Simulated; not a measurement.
# How long does CCSD(T) take for GeH4SO?

GeH4SO has 7 atoms, and is taken here as neutral and with spin multiplicity 1. A run at the CCSD(T)/def2-TZVPP level (177 basis functions) took 58 s, on 2 threads of an Arm Neoverse V1.

Neighbour distances include: Ge–S 2.39 Å, S–O 1.65 Å, Ge–H 1.59 to 1.61 Å, S–H 1.35 Å. Single points, computed with an electronic-structure code. Settings: def2-TZVPP (177 functions). Each run used 2 threads of an Arm Neoverse V1.

| Method | Energy (hartree) | Correlation energy (hartree) | HOMO–LUMO gap (eV) | Wall time | Notes |
| --- | --- | --- | --- | --- | --- |
| PBE-D4 | −2552.25342 | – | – | 1.9 s |  |
| r²SCAN-D4 | −2552.73792 | – | – | 3.9 s |  |
| B3LYP-D4 | −2552.88936 | – | – | 2.9 s |  |
| PBE0-D4 | −2552.33187 | – | 4.81 | 2.9 s |  |
| ωB97M-V | −2552.63975 | – | – | 9.0 s |  |
| CCSD(T) | −2550.80387 | −0.74391 | – | 58 s | 15 frozen orbitals |

On like hardware and at like settings, r²SCAN-D4 took about 2.1 times as long as PBE-D4, ωB97M-V about 4.9 times and CCSD(T) about 31 times.

The CCSD(T) run was launched with `dft run in.yaml --threads 2 --pin off --events-out ev --progress --plain --max-ram 4352MiB`.

Times are wall-clock times, each measured once on a shared host, where other jobs can slow it. The times of the program are those of a development build of December 2026. Unless noted, its times include a search for a lower state from other starts. The results hold for the settings shown, and need not be converged.
